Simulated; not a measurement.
How long does CCSD(T) take for C4H8SSi?

C4H8SSi (SMILES [SiH3]C=CC=CS) has 14 atoms, and is taken here as neutral and with spin multiplicity 1. A run at the CCSD(T)/def2-SVP level (132 basis functions) took 54 s, on 2 threads of an AMD EPYC (Zen 3). Every run below took under a minute.

Neighbour distances include: C–S 1.75 Å, Si–C 1.87 Å, C–C 1.36 to 1.45 Å, S–H 1.36 Å. Single points, computed with an electronic-structure code. Each run used 2 threads of an AMD EPYC (Zen 3).

Method   Basis                       Energy (hartree)  Correlation energy (hartree)  Wall time  Notes
MP2      def2-TZVPP (320 functions)  −843.57431        −0.94960                      39 s       14 frozen orbitals
CCSD(T)  def2-SVP (132 functions)    −843.08331        −0.87065                      54 s       14 frozen orbitals

No cost ratio is given, since the runs differ in settings.

Another geometry was used too. Neighbour distances include: C–S 1.76 Å, Si–C 1.88 Å, C–C 1.34 to 1.44 Å, S–H 1.33 Å. Single point, run with an electronic-structure code. Settings: def2-SVP (132 functions); no search from other starts. r²SCAN-D4 took 6.6 s on 2 threads of an AMD EPYC (Zen 3). Result: energy −844.39393 hartree, HOMO–LUMO gap 3.43 eV.

The CCSD(T)/def2-SVP run was launched with:
    dft run input.yaml --threads 2 --pin off --max-ram 5220MiB --events-out events.jsonl --progress --plain --runs-dir runs

Each time is the wall time of a single run on a host shared with other jobs, which makes it rough. The program was a development build of December 2026, and later builds may differ in speed. Unless noted, its times include a search for a lower state from other starts. The results hold for the settings shown, and need not be converged.
